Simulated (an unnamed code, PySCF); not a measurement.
# Timings for C3H7BrSi2: r²SCAN and more

C3H7BrSi2 (SMILES [SiH3]C#CC[SiH2]Br) has 13 atoms, and is taken here as neutral and with spin multiplicity 1.

Neighbour distances include: Si–Br 2.22 Å, Si–C 1.84 to 1.90 Å, C–C 1.21 to 1.44 Å, Si–H 1.45 to 1.47 Å. Single points, computed with the unnamed code. Each run used 4 threads of an Arm Neoverse V1.

| Method | Basis | Energy (hartree) | Wall time | Notes |
| --- | --- | --- | --- | --- |
| r²SCAN-D4 | def2-SVP (145 functions) | −3270.94365 | 1.9 s | no search from other starts |
| HF | STO-3G (58 functions) | −3232.17135 | 0.26 s |  |

Another geometry was used too. Neighbour distances include: Si–Br 2.23 Å, Si–C 1.84 to 1.90 Å, C–C 1.21 to 1.44 Å, Si–H 1.45 to 1.47 Å. NMR calculation with field gradients, run with PySCF 2.14.0 (with in-house routines). Settings: pcSseg-1 (175 functions); density fitting; PBE0. Result: mean C shielding 119.6 ppm, mean H shielding 27.71 ppm, HOMO–LUMO gap 7.33 eV.

The r²SCAN-D4/def2-SVP run was launched with `dft run input.yaml --threads 4 --pin off --max-ram 7830MiB --events-out events.jsonl --progress --plain --runs-dir runs`.

Each time is the wall time of a single run on a host shared with other jobs, which makes it rough. The unnamed code was a development build of December 2026, and later builds may differ in speed. Unless noted, its times include a search for a lower state from other starts. The results hold for the settings shown, and need not be converged.
